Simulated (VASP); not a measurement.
# CeCuGa3 at 2 levels of theory: results, times and hardware

The system is a crystal of composition CeCuGa3. A run at the r²SCAN level (5 atoms, 6×6×6 k mesh) needed 18 min in VASP, with 1 MPI rank on an Intel Xeon Platinum 8375C (Ice Lake).

Cell: 5 atoms, space group I4mm, edges of 5.855 Å, angles of 137.9°, 137.9° and 61.1°, 17.87 Å³ per atom. Single point with forces, stress, populations and fields on a grid, computed with VASP 6.6.1. Settings: plane waves to 600 eV with PAW (Ce, Cu, Ga_d); a 9×9×9 k mesh; spin-polarised. PBEsol took 16 min with 1 MPI rank on an Intel Xeon. Result: no gap, pressure 0.1 GPa, largest force 0.020 eV/Å, net moment 0.50 μB.

Another cell: 5 atoms, space group I4mm, edges of 4.230, 4.230 and 5.996 Å, angles of 69.3°, 69.3° and 90°, 18.60 Å³ per atom. Single point with forces, stress and fields on a grid, run with VASP 6.6.1. Settings: plane waves to 800 eV with PAW (Ce, Cu, Ga_d); a 6×6×6 k mesh; no spin polarisation. r²SCAN took 18 min with 1 MPI rank on an Intel Xeon Platinum 8375C (Ice Lake). Result: no gap, pressure −1.6 GPa, largest force 0.878 eV/Å.

The forces show that the atoms are well away from equilibrium. The time of r²SCAN includes a first step with PBE, which took 5.0 min.

Each step of the r²SCAN run was launched with `mpirun -np 1 vasp_std > vasp.out`.

Times are wall-clock times, each measured once on a host shared with other jobs, which makes it rough. Some runs may not have reached the lowest state. Results belong to these settings; their convergence is not shown here.
